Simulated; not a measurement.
How long does r²SCAN take for Pb3I6?

The system is a slab of composition Pb3I6. A run at the r²SCAN+rVV10 level (9 atoms, 6×6×1 k mesh) took 2.1 min, on 4 threads of an Intel Xeon 6975P-C (Granite Rapids). Every run below took under five minutes.

Cell: 9 atoms, edges of 8.019, 8.019 and 21.940 Å, angles of 90°, 90° and 120°. Single points with forces and fields on a grid, computed with an electronic-structure code. Settings: a 6×6×1 k mesh; no spin polarisation.

Method        Basis                         Gap (eV)  Largest force (eV/Å)  Wall time  Hardware
PBE           PAW (an earlier set), 420 eV  2.51      0.129                 50 s       4 threads, AMD EPYC 7R43 (Zen 3)
r²SCAN+rVV10  PAW (an earlier set), 500 eV  2.89      0.011                 2.1 min    4 threads, Intel Xeon 6975P-C (Granite Rapids)

No cost ratio is given, since the runs differ in hardware and settings.

The r²SCAN+rVV10 run was launched with:
    dft run input.yaml --threads 4 --pin off --max-ram 12288MiB --backend cpu --events-out ev --progress --plain --runs-dir out

Each time is the wall time of a single run on a shared host, where other jobs can slow it. The times of the program are those of a development build of December 2026. Gaps lie between the cell's highest filled and lowest empty level on the k mesh. Results belong to these settings; their convergence is not shown here.
